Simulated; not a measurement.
MgCdF4: results and run times by method

The system is a crystal of composition MgCdF4. A run at the HSE06 level (6 atoms, 6×6×6 k mesh) needed 2.1 min, on 4 threads of an Arm Neoverse V1. Every run below took under five minutes.

Cell: 6 atoms, space group R-3m, edges of 6.232 Å, angles of 34.5°, 11.54 Å³ per atom. Single points with forces, stress and bands on a path, computed with an electronic-structure code. Settings: no spin polarisation. Each one ran with 4 threads of an Arm Neoverse V1.

Method  Basis        k mesh  Gap (eV)  Pressure (GPa)  Largest force (eV/Å)  Wall time  Notes
PBE     PAW, 420 eV  8×8×8   3.94      5.3             0.067                 4.1 s      also fields on a grid
r²SCAN  PAW, 500 eV  8×8×8   4.64      0.0             0.000                 6.7 s      also fields on a grid
HSE06   PAW, 420 eV  6×6×6   6.05      1.3             0.026                 2.1 min    also fields on a grid
PBE0    PAW, 420 eV  6×6×6   6.81      1.1             0.018                 1.9 min

No ratio to PBE is drawn for r²SCAN, HSE06 or PBE0, since the runs differ in settings.

Starting cell: 6 atoms, space group R-3m, edges of 6.309 Å, angles of 34.7°, 12.12 Å³ per atom. Relaxations of cell and atoms, run with an electronic-structure code. Settings: an 8×8×8 k mesh; no spin polarisation. Each one ran with 4 threads of an Arm Neoverse V1.

Method  Basis        Relaxed volume (Å³/atom)  Gap (eV)  Wall time
PBEsol  PAW, 420 eV  11.57                     3.81      16 s
r²SCAN  PAW, 500 eV  11.54                     4.64      32 s

No ratio is drawn from the two times, since the runs differ in settings.

The HSE06 run was launched with:
    dft run input.yaml --threads 4 --pin off --max-ram 6451MiB --backend cpu --events-out ev --progress --plain --runs-dir out

Each time is the wall time of a single run on a shared host, where other jobs can slow it. The program was a development build of December 2026, and later builds may differ in speed. Gaps are read on the k mesh, which can miss the band edges. The results hold for the settings shown, and need not be converged.
